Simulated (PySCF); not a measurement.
C5H5F2Gd at 2 levels of theory: results, times and hardware

C5H5F2Gd has 13 atoms, and is taken here as neutral and with spin multiplicity 1. A run at the TPSSh level (156 basis functions) needed 10 s in PySCF, on 4 threads of an Arm Neoverse V2, building on an earlier run. Every run below took under a minute.

Neighbour distances: Gd–F 2.04 Å, Gd–C 2.70 to 2.71 Å, C–C 1.41 to 1.42 Å, C–H 1.09 Å. Single points with forces, run with PySCF 2.14.0. Settings: Gd lcecp-1-SVP with ECP53, C def2-SVP, H def2-SVP, F def2-SVP (156 functions); density fitting; 7 f electrons in the core, outside the multiplicity; started from an earlier run. Each run used 4 threads of an Arm Neoverse V2.

Method  Energy (hartree)  HOMO–LUMO gap (eV)  Dipole (D)  Wall time
r²SCAN  −428.85722        3.91                1.82        9.6 s
TPSSh   −429.05166        4.33                1.94        10 s

No ratio is drawn from the two times, because of a start from an earlier run.

The TPSSh run was launched with:
    OMP_NUM_THREADS=4 python run.py

Times are wall-clock times, each measured once on a shared host, where other jobs can slow it. Results belong to these settings; their convergence is not shown here.
